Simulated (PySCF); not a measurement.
Timings for C6H18Si4: PBE and PBE0

C6H18Si4 (SMILES C=C(C)[SiH2][SiH2][SiH]([SiH3])C(=C)C) has 28 atoms, and is taken here as neutral and with spin multiplicity 1. An NMR calculation at the PBE0/pcSseg-1 level (288 basis functions) finished in 1.7 min in PySCF, on 1 thread of an Arm Neoverse V2.

Neighbour distances include: Si–Si 2.35 Å, Si–C 1.88 to 1.89 Å, C–C 1.34 to 1.50 Å, Si–H 1.50 Å. NMR calculations, run with PySCF 2.14.0 (with in-house routines). Settings: pcSseg-1 (288 functions); density fitting. Each run used 1 thread of an Arm Neoverse V2.

Method  Mean C shielding (ppm)  Mean H shielding (ppm)  HOMO–LUMO gap (eV)  Wall time  Notes
PBE     76.2                    27.50                   4.73                92 s
PBE0    79.9                    27.62                   6.65                1.7 min    also field gradients and fields on a grid

No cost ratio is given, since the runs differ in settings.

Each time is the wall time of a single run on a shared host, where other jobs can slow it. The results hold for the settings shown, and need not be converged.
